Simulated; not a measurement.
Timings for C3H2BF: HF and r²SCAN

C3H2BF (SMILES FB=C1C=C1) has 7 atoms, and is taken here as neutral and with spin multiplicity 1. A run at the r²SCAN-D4/def2-SVP level (80 basis functions) took 5.7 s, on 1 thread of an AMD EPYC (Zen 3). Every run below took under ten seconds.

Neighbour distances: B–F 1.31 Å, C–C 1.29 to 1.51 Å, B–C 1.37 Å, C–H 1.06 Å. Single points, run with an electronic-structure code. Each one ran with 1 thread of an AMD EPYC (Zen 3).

Method     Basis                    Energy (hartree)  Wall time  Notes
r²SCAN-D4  def2-SVP (80 functions)  −239.77261        5.7 s      no search from other starts
HF         STO-3G (27 functions)    −235.59914        0.88 s

No cost ratio is given, since the runs differ in settings. A busy host probably lengthened the run of r²SCAN-D4/def2-SVP.

The r²SCAN-D4/def2-SVP run was launched with:
    dft run input.yaml --threads 1 --pin off --max-ram 2610MiB --events-out events.jsonl --progress --plain --runs-dir runs

Each time is the wall time of a single run on a shared host, where other jobs can slow it. The times of the program are those of a development build of December 2026. Unless noted, its times include a search for a lower state from other starts. The results hold for the settings shown, and need not be converged.
